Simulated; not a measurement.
# What r²SCAN and PBE0 cost for C2H8O2Sn

C2H8O2Sn (SMILES C[CH2][Sn-]([OH])[OH2+]) has 13 atoms, and is taken here as neutral and with spin multiplicity 3, which need not be its ground state. A run at the PBE0/def2-SVPD level (182 basis functions) finished in 11 s, on 2 threads of an Arm Neoverse V2.

Neighbour distances include: Sn–O 2.11 to 2.43 Å, Sn–C 2.26 Å, C–C 1.53 Å, O–H 0.97 to 1.00 Å. Single point, computed with an electronic-structure code. Settings: def2-SVPD (182 functions); unrestricted; core potential. PBE0 took 11 s on 2 threads of an Arm Neoverse V2. Result: energy −445.28596 hartree.

Another geometry was used too. Neighbour distances include: Sn–O 2.09 to 2.52 Å, Sn–C 2.33 Å, C–C 1.53 Å, O–H 0.95 to 0.96 Å. Single point, computed with an electronic-structure code. Settings: def2-SVP (122 functions); unrestricted; no search from other starts; core potential. r²SCAN-D4 took 4.5 s on 2 threads of an Arm Neoverse V2. Result: energy −445.46614 hartree.

The PBE0/def2-SVPD run was launched with `dft run input.yaml --threads 2 --pin off --max-ram 4350MiB --events-out events.jsonl --progress --plain --runs-dir runs`.

Each time is the wall time of a single run on a shared host, where other jobs can slow it. The program was a development build of December 2026, and later builds may differ in speed. Unless noted, its times include a search for a lower state from other starts. Results belong to these settings; their convergence is not shown here.
